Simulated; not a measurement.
# How long does r²SCAN take for MgAlNO2?

MgAlNO2 has 5 atoms, and is taken here as neutral and with spin multiplicity 1. A run at the r²SCAN-D4/def2-SVP level (78 basis functions) finished in 3.6 s, on 1 thread of an Arm Neoverse V2. Every run below took under ten seconds.

Neighbour distances include: Mg–Al 2.89 Å, Al–O 1.64 to 1.86 Å, Mg–O 1.88 Å, Mg–N 2.04 Å. Single points, computed with an electronic-structure code. Each run used 1 thread of an Arm Neoverse V2.

| Method | Basis | Energy (hartree) | Wall time | Notes |
| --- | --- | --- | --- | --- |
| r²SCAN-D4 | def2-SVP (78 functions) | −647.19681 | 3.6 s | no search from other starts |
| HF | STO-3G (33 functions) | −637.44144 | 0.26 s |  |

No ratio is drawn from the two times, since the runs differ in settings.

The r²SCAN-D4/def2-SVP run was launched with `dft run input.yaml --threads 1 --pin off --max-ram 2610MiB --events-out events.jsonl --progress --plain --runs-dir runs`.

Each time is the wall time of a single run on a shared host, where other jobs can slow it. The program was a development build of December 2026, and later builds may differ in speed. Unless noted, its times include a search for a lower state from other starts. The results hold for the settings shown, and need not be converged.
